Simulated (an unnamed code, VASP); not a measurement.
# CsTaO3: results and run times by method

The system is a crystal of composition CsTaO3. A run at the HSE06 level (5 atoms, 4×4×4 k mesh) took 12 s in the unnamed code, on 4 threads of an Arm Neoverse V2.

Cell: 5 atoms, space group Pm-3m, edges of 4.110 Å, angles of 90°, 13.89 Å³ per atom. Single points with forces and stress, run with the unnamed code. Settings: no spin polarisation.

| Method | Basis | k mesh | Gap (eV) | Pressure (GPa) | Wall time | Hardware | Notes |
| --- | --- | --- | --- | --- | --- | --- | --- |
| PBE | PAW, 420 eV | 4×4×4 | 1.89 | 3.9 | 0.51 s | 4 threads, Arm Neoverse V2 |  |
| r²SCAN | PAW, 500 eV | 6×6×6 | 2.27 | 0.0 | 2.4 s | 2 threads, Arm Neoverse V2 |  |
| HSE06 | PAW, 420 eV | 4×4×4 | 3.10 | −1.7 | 12 s | 4 threads, Arm Neoverse V2 | also fields on a grid |

No ratio to PBE is drawn for r²SCAN or HSE06, since the runs differ in hardware or settings. The gap is 1.21 eV wider with HSE06 than with PBE.

Starting cell: 5 atoms, space group Pm-3m, edges of 4.139 Å, angles of 90°, 14.18 Å³ per atom. Relaxation of cell and atoms, computed with VASP 6.6.1. Settings: plane waves to 660 eV with PAW (Cs_sv, O, Ta_pv); a 6×6×6 k mesh; no spin polarisation; r²SCAN. Result: relaxed volume 13.93 Å³/atom, gap 2.25 eV.

The HSE06 run was launched with `dft run input.yaml --threads 4 --pin off --max-ram 4608MiB --backend cpu --events-out ev --progress --plain --runs-dir out`.

Times are wall-clock times, each measured once on a shared host, where other jobs can slow it. The unnamed code was a development build of December 2026, and later builds may differ in speed. Gaps are read on the k mesh, which can miss the band edges. The results hold for the settings shown, and need not be converged.
